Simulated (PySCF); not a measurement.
# C7H15 at 2 levels of theory: results, times and hardware

C7H15 has 22 atoms, and is taken here with a charge of +1 and with spin multiplicity 1. An NMR calculation at the PBE0/pcSseg-1 level (194 basis functions) needed 32 s in PySCF, on 1 thread of an Intel Xeon Platinum 8375C (Ice Lake). Every run below took under a minute.

Neighbour distances: C–C 1.41 to 1.68 Å, C–H 1.10 to 1.12 Å. NMR calculations, computed with PySCF 2.14.0 (with in-house routines). Settings: pcSseg-1 (194 functions); density fitting. Each run used 1 thread of an Intel Xeon Platinum 8375C (Ice Lake).

| Method | Mean C shielding (ppm) | Mean H shielding (ppm) | HOMO–LUMO gap (eV) | Wall time |
| --- | --- | --- | --- | --- |
| LC-ωPBE | 93.4 | 28.09 | 10.18 | 54 s |
| PBE0 | 88.2 | 27.96 | 5.38 | 32 s |

Each time is the wall time of a single run on a shared host, where other jobs can slow it. Results belong to these settings; their convergence is not shown here.
